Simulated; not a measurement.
# The cost of calculations on SnGeH3ClF

SnGeH3ClF has 7 atoms, and is taken here as neutral and with spin multiplicity 2. A run at the r²SCAN-D4/def2-SVP level (105 basis functions) finished in 6.0 s, on 2 threads of an Arm Neoverse V2. Every run below took under ten seconds.

Neighbour distances: Sn–Ge 2.83 Å, Sn–Cl 2.34 Å, Ge–F 1.80 Å. No bond of normal length joins SnGeClF, H, H and H, which come within 0.81 Å. Single points, run with an electronic-structure code. Settings: unrestricted. Each run used 2 threads of an Arm Neoverse V2.
- r²SCAN-D4 (def2-SVP, 105 functions; no search from other starts; core potential): 6.0 s; energy −2852.68374 hartree
- HF (STO-3G, 62 functions): 2.6 s; energy −8569.31336 hartree

No ratio is drawn from the two times, since the runs differ in settings.

The r²SCAN-D4/def2-SVP run was launched with `dft run input.yaml --threads 2 --pin off --max-ram 4350MiB --events-out events.jsonl --progress --plain --runs-dir runs`.

Times are wall-clock times, each measured once on a host shared with other jobs, which makes it rough. The program was a development build of December 2026, and later builds may differ in speed. Unless noted, its times include a search for a lower state from other starts. Results belong to these settings; their convergence is not shown here.
